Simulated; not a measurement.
# Cd48S47: results and run times by method

The system is a supercell of composition Cd48S47. A run at the HSE06 level (95 atoms, 1×1×1 shifted k mesh) finished in 54 s, on one NVIDIA H100 GPU and 4 threads of an AMD EPYC 7R13 (Zen 3). Every run below took under a minute.

Cell: 95 atoms, edges of 14.424, 14.424 and 13.535 Å, angles of 90°, 90° and 120°, 25.67 Å³ per atom. Single points with forces, computed with an electronic-structure code. Settings: a 1×1×1 shifted k mesh; no spin polarisation. Hardware for each run: one NVIDIA H100 GPU and 4 threads of an AMD EPYC 7R13 (Zen 3).
- r²SCAN (plane waves to 500 eV with PAW (an earlier set)): 4.0 s; gap 2.46 eV, largest force 0.023 eV/Å
- HSE06 (plane waves to 420 eV with PAW (an earlier set)): 54 s; gap 2.92 eV, largest force 0.189 eV/Å

No ratio is drawn from the two times, since the runs differ in settings.

Each time is the wall time of a single run on a host shared with other jobs, which makes it rough. Other jobs may have used the GPU too. The program was a development build of December 2026, and later builds may differ in speed. Gaps lie between the cell's highest filled and lowest empty level on the k mesh. Results belong to these settings; their convergence is not shown here.
